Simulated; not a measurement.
# C2H3AlP at 3 levels of theory: results, times and hardware

C2H3AlP has 7 atoms, and is taken here with a charge of −1 and with spin multiplicity 1. A run at the CCSD(T)/def2-SVPD level (112 basis functions) took 16 s, on 2 threads of an Intel Xeon at 2.5 GHz (Skylake/Cascade Lake). Every run below took under a minute.

Neighbour distances include: Al–P 2.49 Å, C–P 1.68 Å, Al–C 2.06 to 2.10 Å, C–C 1.31 Å. Single points, computed with an electronic-structure code. Each one ran with 2 threads of an Intel Xeon at 2.5 GHz (Skylake/Cascade Lake).

| Method | Basis | Energy (hartree) | Correlation energy (hartree) | Wall time | Notes |
| --- | --- | --- | --- | --- | --- |
| MP2 | def2-TZVPPD (221 functions) | −660.70517 | −0.57527 | 18 s | 12 frozen orbitals |
| CCSD(T) | def2-SVPD (112 functions) | −660.39094 | −0.54673 | 16 s | 12 frozen orbitals |

No cost ratio is given, since the runs differ in settings.

Another geometry was used too. Neighbour distances include: Al–P 2.55 Å, C–P 1.65 Å, Al–C 2.01 to 2.09 Å, C–C 1.32 Å. Single point, run with an electronic-structure code. Settings: def2-SVPD (112 functions); no search from other starts. r²SCAN-D4 took 3.6 s on 2 threads of an Intel Xeon at 2.5 GHz (Skylake/Cascade Lake). Result: energy −661.45119 hartree, HOMO–LUMO gap 2.11 eV.

The highest filled level lies above zero in at least one run, where the extra charge is then held only by the finite basis.

The CCSD(T)/def2-SVPD run was launched with `dft run input.yaml --threads 2 --pin off --max-ram 4350MiB --events-out events.jsonl --progress --plain --runs-dir runs`.

Each time is the wall time of a single run on a shared host, where other jobs can slow it. The times of the program are those of a development build of December 2026. Unless noted, its times include a search for a lower state from other starts. Results belong to these settings; their convergence is not shown here.
